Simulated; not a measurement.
# How long does PBE0 take for C6H7Cl?

C6H7Cl (SMILES ClC1=CCC2CC12) has 14 atoms, and is taken here as neutral and with spin multiplicity 3, which need not be its ground state. A run at the PBE0/def2-SVPD level (203 basis functions) needed 7.8 s, on 4 threads of an Arm Neoverse V1.

Neighbour distances: C–Cl 1.74 Å, C–C 1.34 to 1.53 Å, C–H 1.09 to 1.11 Å. Single point, run with an electronic-structure code. Settings: def2-SVPD (203 functions); unrestricted. PBE0 took 7.8 s on 4 threads of an Arm Neoverse V1. Result: energy −692.14553 hartree.

Another geometry was used too. Neighbour distances: C–Cl 1.72 Å, C–C 1.33 to 1.52 Å, C–H 1.07 to 1.09 Å. Single point, run with an electronic-structure code. Settings: def2-SVP (137 functions); unrestricted; no search from other starts. r²SCAN-D4 took 4.5 s on 4 threads of an Arm Neoverse V1. Result: energy −692.38061 hartree.

The PBE0/def2-SVPD run was launched with `dft run input.yaml --threads 4 --pin off --max-ram 7830MiB --events-out events.jsonl --progress --plain --runs-dir runs`.

Times are wall-clock times, each measured once on a host shared with other jobs, which makes it rough. The times of the program are those of a development build of December 2026. Unless noted, its times include a search for a lower state from other starts. Results belong to these settings; their convergence is not shown here.
